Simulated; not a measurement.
# What HF and r²SCAN cost for BSiPH3

BSiPH3 (SMILES [BH2-]1[SiH+][P]1) has 6 atoms, and is taken here as neutral and with spin multiplicity 2. A run at the r²SCAN-D4/def2-SVP level (65 basis functions) took 5.1 s, on 1 thread of an Intel Xeon at 2.5 GHz (Skylake/Cascade Lake). Every run below took under ten seconds.

Neighbour distances include: Si–P 2.19 Å, B–P 2.02 Å, B–Si 1.96 Å, Si–H 1.47 Å. Single points, run with an electronic-structure code. Settings: unrestricted. Each run used 1 thread of an Intel Xeon at 2.5 GHz (Skylake/Cascade Lake).
- r²SCAN-D4 (def2-SVP, 65 functions; no search from other starts): 5.1 s; energy −657.10225 hartree
- HF (STO-3G, 26 functions): 1.3 s; energy −648.50293 hartree

No cost ratio is given, since the runs differ in settings.

The r²SCAN-D4/def2-SVP run was launched with `dft run input.yaml --threads 1 --pin off --max-ram 2610MiB --events-out events.jsonl --progress --plain --runs-dir runs`.

Each time is the wall time of a single run on a host shared with other jobs, which makes it rough. The program was a development build of December 2026, and later builds may differ in speed. Unless noted, its times include a search for a lower state from other starts. The results hold for the settings shown, and need not be converged.
